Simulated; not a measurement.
# TiPdSe2 at 2 levels of theory: results, times and hardware

The system is a crystal of composition TiPdSe2. A run at the r²SCAN level (4 atoms, 12×12×6 k mesh) took 16 s, on 1 thread of an Intel Xeon 6975P-C (Granite Rapids). Every run below took under a minute.

Cell: 4 atoms, space group P-3m1, edges of 3.678, 3.678 and 6.289 Å, angles of 90°, 90° and 120°, 18.41 Å³ per atom. Single points with forces and stress, computed with an electronic-structure code. Settings: a 12×12×6 k mesh; no spin polarisation. Hardware for each run: 1 thread of an Intel Xeon 6975P-C (Granite Rapids).

| Method | Basis | Gap (eV) | Pressure (GPa) | Largest force (eV/Å) | Wall time | Notes |
| --- | --- | --- | --- | --- | --- | --- |
| PBE | PAW, 420 eV | none | 0.0 | 0.000 | 42 s | also bands on a path, DOS, Bader charges, populations and fields on a grid |
| r²SCAN | PAW, 500 eV | none | −1.3 | 0.103 | 16 s |  |

No cost ratio is given, since the runs differ in settings.

The r²SCAN run was launched with `dft run input.yaml --threads 1 --pin off --max-ram 2560MiB --backend cpu --events-out ev --progress --plain --runs-dir out`.

Each time is the wall time of a single run on a shared host, where other jobs can slow it. The program was a development build of December 2026, and later builds may differ in speed. Results belong to these settings; their convergence is not shown here.
